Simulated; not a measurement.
# BNHO at 2 levels of theory: results, times and hardware

BNHO has 4 atoms, and is taken here with a charge of −1 and with spin multiplicity 1. A run at the r²SCAN-D4/def2-SVPD level (71 basis functions) took 1.5 s, on 1 thread of an Intel Xeon at 2.5 GHz (Skylake/Cascade Lake).

Neighbour distances: B–N 1.24 Å, O–H 0.96 Å. No bond of normal length joins BN and HO, which come within 1.82 Å. Single points, computed with an electronic-structure code. Each run used 1 thread of an Intel Xeon at 2.5 GHz (Skylake/Cascade Lake).

| Method | Basis | Energy (hartree) | Wall time | Notes |
| --- | --- | --- | --- | --- |
| r²SCAN-D4 | def2-SVPD (71 functions) | −155.09023 | 1.5 s | no search from other starts |
| HF | STO-3G (16 functions) | −152.13181 | 0.19 s |  |

No ratio is drawn from the two times, since the runs differ in settings.

The r²SCAN-D4/def2-SVPD run was launched with `dft run input.yaml --threads 1 --pin off --max-ram 2610MiB --events-out events.jsonl --progress --plain --runs-dir runs`.

Times are wall-clock times, each measured once on a shared host, where other jobs can slow it. The times of the program are those of a development build of December 2026. Unless noted, its times include a search for a lower state from other starts. Results belong to these settings; their convergence is not shown here.
